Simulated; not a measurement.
# CHBTe: results and run times by method

CHBTe has 4 atoms, and is taken here as neutral and with spin multiplicity 1. A run at the CCSD(T)/def2-TZVPP level (126 basis functions) finished in 62 s, on 2 threads of an Arm Neoverse V1. Every run below took under ten minutes.

Neighbour distances: B–Te 2.00 Å, B–C 1.37 Å, C–H 1.07 Å. Single points, computed with an electronic-structure code. Settings: def2-TZVPP (126 functions); core potential. Hardware for each run: 2 threads of an Arm Neoverse V1.

| Method | Energy (hartree) | Correlation energy (hartree) | HOMO–LUMO gap (eV) | Wall time | Notes |
| --- | --- | --- | --- | --- | --- |
| PBE-D4 | −331.38127 | – | – | 45 s |  |
| r²SCAN-D4 | −331.53512 | – | – | 54 s |  |
| B3LYP-D4 | −331.57358 | – | – | 24 s |  |
| PBE0-D4 | −331.39479 | – | 1.31 | 68 s |  |
| ωB97M-V | −331.40765 | – | – | 5.9 min |  |
| CCSD(T) | −330.74076 | −0.72066 | – | 62 s | 6 frozen orbitals |

With matching settings and hardware, r²SCAN-D4 took about 1.2 times as long as PBE-D4, ωB97M-V about 7.9 times and CCSD(T) about 1.4 times.

The CCSD(T) run was launched with `dft run in.yaml --threads 2 --pin off --events-out ev --progress --plain --max-ram 4352MiB`.

Each time is the wall time of a single run on a host shared with other jobs, which makes it rough. The times of the program are those of a development build of December 2026. Unless noted, its times include a search for a lower state from other starts. Results belong to these settings; their convergence is not shown here.
